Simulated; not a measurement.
# How long does r²SCAN take for NbI5?

The system is a crystal of composition NbI5. A relaxation of cell and atoms at the r²SCAN+rVV10 level (6 atoms, 4×6×6 k mesh) needed 7.7 min, on 2 threads of an Arm Neoverse V2. Every run below took under ten minutes.

Starting cell: 6 atoms, space group Cmmm, edges of 5.541, 10.983 and 10.983 Å, angles of 18.5°, 90° and 90°, 35.27 Å³ per atom. Relaxation of cell and atoms, run with an electronic-structure code. Further output: fields on a grid. Settings: plane waves to 500 eV with PAW; a 4×6×6 k mesh; no spin polarisation. r²SCAN+rVV10 took 7.7 min on 2 threads of an Arm Neoverse V2. Result: relaxed volume 36.56 Å³/atom, no gap.

Starting cell: 6 atoms, space group Amm2, edges of 6.344, 10.288 and 10.288 Å, angles of 21.9°, 90° and 90°, 41.67 Å³ per atom. Relaxation of cell and atoms, computed with an electronic-structure code. Further output: fields on a grid. Settings: plane waves to 420 eV with PAW; a 4×6×6 k mesh; no spin polarisation. PBEsol took 6.9 min on 2 threads of an Arm Neoverse V2. Result: relaxed volume 35.27 Å³/atom, no gap.

The r²SCAN+rVV10 run was launched with `dft run input.yaml --threads 2 --pin off --max-ram 2211MiB --backend cpu --events-out ev --progress --plain --runs-dir out`.

Each time is the wall time of a single run on a host shared with other jobs, which makes it rough. The program was a development build of December 2026, and later builds may differ in speed. Results belong to these settings; their convergence is not shown here.
